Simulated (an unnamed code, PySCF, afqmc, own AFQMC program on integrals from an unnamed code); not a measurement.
Timings for InH2: PBE, full CI and more

InH2 has 3 atoms, and is taken here with a charge of +1 and with spin multiplicity 1. A run at the full CI/def2-TZVPP level (78 basis functions) took 7.0 s in the unnamed code, on 1 thread of an Arm Neoverse V2.

Neighbour distances: In–H 1.67 Å. The geometry need not be a minimum. Single points, run with the unnamed code. Settings: core potential.

Method          Basis                       Energy (hartree)  Correlation energy (hartree)  HOMO–LUMO gap (eV)  Wall time  Hardware                                           Notes
BLYP            def2-TZVPP (78 functions)   −190.98705        –                             –                   0.96 s     1 thread, Arm Neoverse V2
PBE             def2-TZVPP (78 functions)   −191.02638        –                             5.88                0.78 s     1 thread, Arm Neoverse V2
r²SCAN          def2-TZVPP (78 functions)   −191.09675        –                             –                   1.8 s      1 thread, Arm Neoverse V2
HF              def2-TZVPP (78 functions)   −190.09818        –                             13.48               2.5 s      1 thread, Arm Neoverse V2                          also forces
B3LYP           def2-TZVPP (78 functions)   −191.10083        –                             –                   1.2 s      1 thread, Arm Neoverse V2
HSE06           def2-TZVPP (78 functions)   −191.02572        –                             –                   1.1 s      1 thread, Arm Neoverse V2
PBE0            def2-TZVPP (78 functions)   −191.02710        –                             7.88                0.90 s     1 thread, Arm Neoverse V2
B2PLYP          def2-TZVPP (78 functions)   −190.74464        –                             –                   1.7 s      1 thread, Arm Neoverse V2                          9 frozen orbitals
MP2             def2-TZVP (62 functions)    −190.35771        −0.25977                      –                   1.2 s      1 thread, Arm Neoverse V2                          4 frozen orbitals; no search from other starts; also forces
RPA@PBE         def2-TZVPP (78 functions)   −190.21552        −0.13868                      –                   1.7 s      1 thread, Arm Neoverse V2                          9 frozen orbitals
SC-NEVPT2(2,2)  def2-TZVPP (78 functions)   −190.15456        –                             –                   3.4 s      1 thread, Arm Neoverse V2                          frozen core
CCSD(T)         def2-TZVPP (78 functions)   −190.37927        −0.28109                      –                   1.8 s      1 thread, Arm Neoverse V2                          4 frozen orbitals
CCSD(T)         def2-QZVPP (142 functions)  −190.17323        −0.07353                      –                   4.5 s      1 thread, Arm Neoverse V1                          9 frozen orbitals
BCCD(T)         def2-TZVPP (78 functions)   −190.16948        −0.07130                      –                   1.4 s      1 thread, Arm Neoverse V2                          9 frozen orbitals
CCSDT           def2-TZVPP (78 functions)   −190.16970        −0.07151                      –                   15 s       1 thread, Intel Xeon at 2.5 GHz                    9 frozen orbitals
CCSDT(Q)        def2-TZVPP (78 functions)   −190.16971        −0.07153                      –                   10 s       1 thread, Arm Neoverse V2                          9 frozen orbitals
full CI         def2-TZVP (62 functions)    −190.16575        –                             –                   12 s       1 × NVIDIA H100 + 1 thread, AMD EPYC 7R13 (Zen 3)  9 frozen orbitals
full CI         def2-TZVPP (78 functions)   −190.16972        –                             –                   7.0 s      1 thread, Arm Neoverse V2                          9 frozen orbitals

On like hardware and at like settings, CCSD(T)/def2-TZVPP took about as long as r²SCAN/def2-TZVPP, CCSDT(Q)/def2-TZVPP about 5.6 times as long and full CI/def2-TZVPP about 3.9 times as long. No ratio to r²SCAN/def2-TZVPP is drawn for some of the others, because of different hardware or settings or a very short run.

The geometry is the same as above. Single points, computed with afqmc (an in-house AFQMC program). Settings: 4 correlated electrons; integrals made beforehand.

Method    Basis                      Energy (hartree)  Hardware                                            Notes
AFQMC/HF  def2-TZVP (62 functions)   −190.16677        1 × NVIDIA H100 + 2 threads, AMD EPYC 7R13 (Zen 3)  phaseless, with the HF trial state; statistical error 0.51 millihartree
AFQMC/HF  def2-TZVPP (78 functions)  −190.17047        1 thread, Arm Neoverse V1                           phaseless, with the HF trial state; statistical error 0.68 millihartree

Another geometry was used too. Neighbour distances: In–H 1.76 Å. Single points, computed with PySCF 2.14.0. Settings: ccECP-cc-pVDZ (23 functions); core potential. Hardware for each run: 1 thread of an Arm Neoverse V1.

Method    Energy (hartree)  Correlation energy (hartree)  HOMO–LUMO gap (eV)
PBE       −2.79157          –                             3.23
r²SCAN    −2.78711          –                             3.67
PBE0      −2.78616          –                             5.04
B2PLYP    −2.76812          –                             –
MP2       −2.73822          −0.05062                      –
CISD      −2.75527          −0.06767                      –
CCSD(T)   −2.75758          −0.06999                      –
CCSDT(Q)  −2.75792          −0.07032                      –

No ratio to PBE is drawn for the higher levels, because of a very short run.

The full CI/def2-TZVPP run was launched with:
    dft run in.yaml --threads 1 --pin off --events-out ev --progress --plain --max-ram 2393MiB

Each time is the wall time of a single run on a host shared with other jobs, which makes it rough. Other jobs may have used the GPU too. The times of the unnamed code are those of a development build of December 2026. Unless noted, its times include a search for a lower state from other starts. The results hold for the settings shown, and need not be converged.
